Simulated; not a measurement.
# HfO2: results and run times by method

The system is a periodic cell of composition HfO2. A run at the r²SCAN level (96 atoms, 1×1×1 shifted k mesh) took 9.6 s, on one NVIDIA H100 GPU and 4 threads of an AMD EPYC 7R13 (Zen 3). Every run below took under ten seconds.

Cell: 96 atoms, space group P1, edges of 10.192, 10.353 and 10.910 Å, angles of 90°, 99.6° and 90°, 11.82 Å³ per atom. Single points with forces, populations and analysis of states, run with an electronic-structure code. Settings: a 1×1×1 shifted k mesh; no spin polarisation; symmetry off. Each run used one NVIDIA H100 GPU and 4 threads of an AMD EPYC 7R13 (Zen 3).

| Method | Basis | Gap (eV) | Largest force (eV/Å) | Wall time |
| --- | --- | --- | --- | --- |
| PBE | PAW, 420 eV | 3.22 | 6.378 | 6.3 s |
| r²SCAN | PAW, 500 eV | 3.63 | 6.435 | 9.6 s |

No cost ratio is given, since the runs differ in settings. The forces show that the atoms are well away from equilibrium.

The r²SCAN run was launched with `dft run in.yaml --threads 4 --pin off --max-ram 42750MiB --runs-dir r --events-out ev --progress --plain --backend cuda --devices 0, --max-vram 37GiB`.

Times are wall-clock times, each measured once on a host shared with other jobs, which makes it rough. Other jobs may have used the GPU too. The program was a development build of December 2026, and later builds may differ in speed. Gaps are read on the k mesh, which can miss the band edges. Results belong to these settings; their convergence is not shown here.
